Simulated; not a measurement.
# C4H5BFN: results and run times by method

C4H5BFN (SMILES NB1C=CC=C1F) has 12 atoms, and is taken here as neutral and with spin multiplicity 1. A run at the CCSD(T)/def2-SVP level (123 basis functions) took 9.3 s, on 2 threads of an Intel Xeon 6975P-C (Granite Rapids). Every run below took under ten seconds.

Neighbour distances include: C–F 1.34 Å, C–C 1.35 to 1.50 Å, B–N 1.39 Å, B–C 1.57 to 1.60 Å. Single points, run with an electronic-structure code. Each run used 2 threads of an Intel Xeon 6975P-C (Granite Rapids).
- MP2 (def2-TZVPP, 287 functions; 7 frozen orbitals): 7.2 s; energy −334.25944 hartree, correlation energy −1.17085 hartree
- CCSD(T) (def2-SVP, 123 functions; 7 frozen orbitals): 9.3 s; energy −333.72788 hartree, correlation energy −1.02431 hartree

No ratio is drawn from the two times, since the runs differ in settings.

Another geometry was used too. Neighbour distances include: C–F 1.36 Å, C–C 1.34 to 1.47 Å, B–N 1.37 Å, B–C 1.57 to 1.59 Å. Single point, run with an electronic-structure code. Settings: def2-SVP (123 functions); no search from other starts. r²SCAN-D4 took 1.3 s on 2 threads of an Intel Xeon 6975P-C (Granite Rapids). Result: energy −334.44611 hartree, HOMO–LUMO gap 2.50 eV.

The CCSD(T)/def2-SVP run was launched with `dft run input.yaml --threads 2 --pin off --max-ram 5220MiB --events-out events.jsonl --progress --plain --runs-dir runs`.

Each time is the wall time of a single run on a host shared with other jobs, which makes it rough. The program was a development build of December 2026, and later builds may differ in speed. Unless noted, its times include a search for a lower state from other starts. The results hold for the settings shown, and need not be converged.
